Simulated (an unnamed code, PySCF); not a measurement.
# C2H8AlClO at 6 levels of theory: results, times and hardware

C2H8AlClO (SMILES C[O+](C)[AlH2-][Cl]) has 13 atoms, and is taken here as neutral and with spin multiplicity 1. An NMR calculation at the B3LYP/pcSseg-1 level (139 basis functions) took 12 s in PySCF, on 1 thread of an Arm Neoverse V2.

Neighbour distances include: Al–Cl 2.16 Å, Al–O 1.98 Å, C–O 1.43 Å, Al–H 1.59 Å. NMR calculations, run with PySCF 2.14.0 (with in-house routines). Settings: pcSseg-1 (139 functions); density fitting. Each run used 1 thread of an Arm Neoverse V2.
- BP86: 16 s; mean C shielding 115.5 ppm, mean H shielding 27.38 ppm, HOMO–LUMO gap 5.94 eV
- PBE: 16 s; mean C shielding 116.1 ppm, mean H shielding 27.32 ppm, HOMO–LUMO gap 5.86 eV
- B3LYP: 12 s; mean C shielding 116.3 ppm, mean H shielding 27.59 ppm, HOMO–LUMO gap 7.61 eV
- CAM-B3LYP: 16 s; mean C shielding 119.7 ppm, mean H shielding 27.53 ppm, HOMO–LUMO gap 10.35 eV
- PBE0: 12 s; mean C shielding 122.2 ppm, mean H shielding 27.46 ppm, HOMO–LUMO gap 8.02 eV

At the same numerical settings on the same kind of machine, PBE0 took about 0.75 times as long as PBE. A ratio under one can come from fewer iterations or a quieter host.

Another geometry was used too. Neighbour distances include: Al–Cl 2.05 Å, Al–O 1.93 Å, C–O 1.41 Å, Al–H 1.55 to 1.56 Å. Single point, computed with the unnamed code. Settings: def2-SVP (118 functions); no search from other starts. r²SCAN-D4 result: energy −858.45614 hartree, HOMO–LUMO gap 6.61 eV.

The r²SCAN-D4/def2-SVP run was launched with `dft run input.yaml --threads 2 --pin off --max-ram 5220MiB --events-out events.jsonl --progress --plain --runs-dir runs`.

Each time is the wall time of a single run on a shared host, where other jobs can slow it. Results belong to these settings; their convergence is not shown here.
